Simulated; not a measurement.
CH4O2SW at 11 levels of theory: results, times and hardware

CH4O2SW (SMILES [CH3][W](=[O])([OH])=[S]) has 9 atoms, and is taken here as neutral and with spin multiplicity 1. A run at the CCSD(T)/def2-TZVPP level (247 basis functions) took 5.1 min, on 4 threads of an Arm Neoverse V1. Every run below took under ten minutes.

Neighbour distances include: W–S 2.13 Å, W–O 1.70 to 1.87 Å, W–C 2.10 Å, O–H 0.96 Å. Single points, run with an electronic-structure code. Settings: core potential. Each one ran with 4 threads of an Arm Neoverse V1.

Method     Basis                       Energy (hartree)  Correlation energy (hartree)  HOMO–LUMO gap (eV)  Dipole (D)  Wall time  Notes
LDA        def2-TZVPP (247 functions)  −653.60980        –                             3.23                –           1.6 s
BLYP-D4    def2-TZVPP (247 functions)  −656.49492        –                             3.23                –           2.8 s
B97M-V     def2-TZVPP (247 functions)  −656.37334        –                             3.74                –           11 s
r²SCAN-D4  def2-TZVPP (247 functions)  −656.44340        –                             3.63                3.42        6.5 s      also forces
HSE06-D4   def2-TZVPP (247 functions)  −656.14299        –                             4.47                –           4.1 s
LC-ωPBE    def2-TZVPP (247 functions)  −656.28360        –                             9.99                –           3.4 s
PBE0-D4    def2-TZVPP (247 functions)  −656.15990        –                             5.25                –           3.7 s
PBE-QIDH   def2-TZVPP (247 functions)  −655.94488        –                             –                   –           7.0 s      8 frozen orbitals
MP2        def2-QZVPP (442 functions)  −655.55419        −1.47365                      –                   –           24 s       8 frozen orbitals
RPA@PBE    def2-TZVPP (247 functions)  −655.95377        −1.97823                      –                   –           8.5 s      8 frozen orbitals
CCSD(T)    def2-TZVPP (247 functions)  −655.44649        −1.38705                      –                   –           5.1 min    8 frozen orbitals

At the same numerical settings on the same kind of machine, PBE-QIDH/def2-TZVPP took about 4.4 times as long as LDA/def2-TZVPP, RPA@PBE/def2-TZVPP about 5.3 times and CCSD(T)/def2-TZVPP about 190 times. No ratio to LDA/def2-TZVPP is drawn for r²SCAN-D4/def2-TZVPP or MP2/def2-QZVPP, since the runs differ in settings.

The CCSD(T)/def2-TZVPP run was launched with:
    dft run in.yaml --threads 4 --pin off --events-out ev --progress --plain --max-ram 10444MiB

Each time is the wall time of a single run on a shared host, where other jobs can slow it. The program was a development build of December 2026, and later builds may differ in speed. Unless noted, its times include a search for a lower state from other starts. Results belong to these settings; their convergence is not shown here.
